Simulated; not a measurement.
# How long does CAM-B3LYP take for C2H5F2InO?

C2H5F2InO has 11 atoms, and is taken here with a charge of −1 and with spin multiplicity 2. A run at the CAM-B3LYP-D3(BJ)-ATM/def2-mTZVPP level (171 basis functions) took 4.0 s, on 4 threads of an Arm Neoverse V2. Every run below took under a minute.

Neighbour distances include: In–F 1.93 to 1.94 Å, In–O 1.96 Å, C–O 1.42 Å, C–C 1.51 Å. Single points, computed with an electronic-structure code. Settings: unrestricted; core potential. Each one ran with 4 threads of an Arm Neoverse V2.
- r²SCAN-D3(BJ) (def2-TZVPP, 275 functions): 14 s; energy −544.41927 hartree
- CAM-B3LYP-D3(BJ)-ATM (def2-mTZVPP, 171 functions; density fitting; scalar-relativistic): 4.0 s; energy −544.61074 hartree

No ratio is drawn from the two times, since the runs differ in settings.

The CAM-B3LYP-D3(BJ)-ATM/def2-mTZVPP run was launched with `dft run in.yaml --threads 4 --pin off --events-out ev --progress --plain --max-ram 11315MiB`.

Times are wall-clock times, each measured once on a shared host, where other jobs can slow it. The times of the program are those of a development build of December 2026. Unless noted, its times include a search for a lower state from other starts. The results hold for the settings shown, and need not be converged.
